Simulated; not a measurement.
# Timings for C4H6F2SSe: HF and r²SCAN

C4H6F2SSe (SMILES CC(=S)C[Se]C(F)F) has 14 atoms, and is taken here as neutral and with spin multiplicity 1. A run at the r²SCAN-D4/def2-SVP level (164 basis functions) finished in 1.2 s, on 4 threads of an AMD EPYC 9R45 (Zen 5).

Neighbour distances include: C–Se 1.98 to 2.00 Å, C–S 1.63 Å, C–F 1.34 Å, C–C 1.48 to 1.49 Å. Single points, computed with an electronic-structure code. Each one ran with 4 threads of an AMD EPYC 9R45 (Zen 5).
- r²SCAN-D4 (def2-SVP, 164 functions; no search from other starts): 1.2 s; energy −3154.54448 hartree
- HF (STO-3G, 63 functions): 0.26 s; energy −3115.87676 hartree

No ratio is drawn from the two times, since the runs differ in settings.

The r²SCAN-D4/def2-SVP run was launched with `dft run input.yaml --threads 4 --pin off --max-ram 7830MiB --events-out events.jsonl --progress --plain --runs-dir runs`.

Times are wall-clock times, each measured once on a shared host, where other jobs can slow it. The times of the program are those of a development build of December 2026. Unless noted, its times include a search for a lower state from other starts. Results belong to these settings; their convergence is not shown here.
